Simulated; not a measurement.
What PBE and MP2 cost for Al2H

Al2H has 3 atoms, and is taken here with a charge of −1 and with spin multiplicity 1. A run at the MP2/def2-TZVPD level (95 basis functions) took 0.40 s, on 4 threads of an Arm Neoverse V2, building on an earlier run. Every run below took under ten seconds.

Neighbour distances: Al–Al 2.53 Å, Al–H 1.67 Å. Single points, computed with an electronic-structure code. Hardware for each run: 4 threads of an Arm Neoverse V2.

Method        Basis                      Energy (hartree)  Correlation energy (hartree)  HOMO–LUMO gap (eV)  Wall time  Notes
BLYP-D4       def2-TZVPD (95 functions)  −485.42649        –                             –                   1.5 s      no search from other starts; started from an earlier run
PBE-D4        def2-TZVPD (95 functions)  −485.14429        –                             –                   1.1 s      no search from other starts; started from an earlier run
B97M-V        def2-TZVPD (95 functions)  −485.29476        –                             –                   7.0 s      no search from other starts; started from an earlier run
r²SCAN-D4     def2-TZVPD (95 functions)  −485.34900        –                             –                   1.9 s      no search from other starts; started from an earlier run
HF            6-31G (28 functions)       −484.28742        –                             4.74                0.10 s     no search from other starts
BHLYP-D4      def2-TZVPD (95 functions)  −485.40869        –                             2.34                1.1 s      no search from other starts; started from an earlier run
CAM-B3LYP-D4  def2-TZVPD (95 functions)  −485.41044        –                             2.95                1.2 s      no search from other starts; started from an earlier run
PBE0-D4       def2-TZVPD (95 functions)  −485.18184        –                             1.04                3.7 s      started from an earlier run; also forces
MP2           def2-TZVPD (95 functions)  −484.48531        −0.14059                      –                   0.40 s     10 frozen orbitals; no search from other starts; started from an earlier run

No ratio to PBE-D4/def2-TZVPD is drawn for the higher levels, because of different settings or a start from an earlier run. The highest filled level lies above zero in at least one run, where the extra charge is then held only by the finite basis.

The MP2/def2-TZVPD run was launched with:
    dft run in.yaml --threads 4 --pin off --events-out ev --progress --plain --max-ram 3916MiB

Each time is the wall time of a single run on a host shared with other jobs, which makes it rough. The program was a development build of December 2026, and later builds may differ in speed. Unless noted, its times include a search for a lower state from other starts. Results belong to these settings; their convergence is not shown here.
